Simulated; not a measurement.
C3H9AlF3P at 7 levels of theory: results, times and hardware

C3H9AlF3P has 17 atoms, and is taken here as neutral and with spin multiplicity 1. A run at the RPA@PBE/def2-TZVP level (314 basis functions) needed 14 s, on 4 threads of an Arm Neoverse V1, building on an earlier run. Every run below took under a minute.

Neighbour distances: Al–P 2.55 Å, P–F 1.60 to 1.61 Å, Al–C 1.98 to 1.99 Å, C–H 1.11 Å. Single points, run with an electronic-structure code. Settings: def2-TZVP (314 functions); no search from other starts; started from an earlier run. Each one ran with 4 threads of an Arm Neoverse V1.

Method      Energy (hartree)  Correlation energy (hartree)  HOMO–LUMO gap (eV)  Dipole (D)  Wall time  Notes
PBE-D4      −1002.64429       –                             4.26                0.25        5.0 s      also forces
r²SCAN-D4   −1003.13543       –                             4.68                –           9.0 s
B3LYP-D4    −1003.45005       –                             5.97                –           8.0 s
PBE0-D4     −1002.70891       –                             6.40                –           8.0 s
r²SCANh-D4  −1003.10874       –                             5.48                –           12 s
MP2         −1001.63353       −1.50465                      –                   –           8.5 s      16 frozen orbitals
RPA@PBE     −1002.42590       −2.40459                      –                   –           14 s       16 frozen orbitals

No ratio to PBE-D4 is drawn for the higher levels, since the runs differ in settings.

The RPA@PBE run was launched with:
    dft run in.yaml --threads 4 --pin off --events-out ev --progress --plain --max-ram 4787MiB

Each time is the wall time of a single run on a host shared with other jobs, which makes it rough. The program was a development build of December 2026, and later builds may differ in speed. Results belong to these settings; their convergence is not shown here.
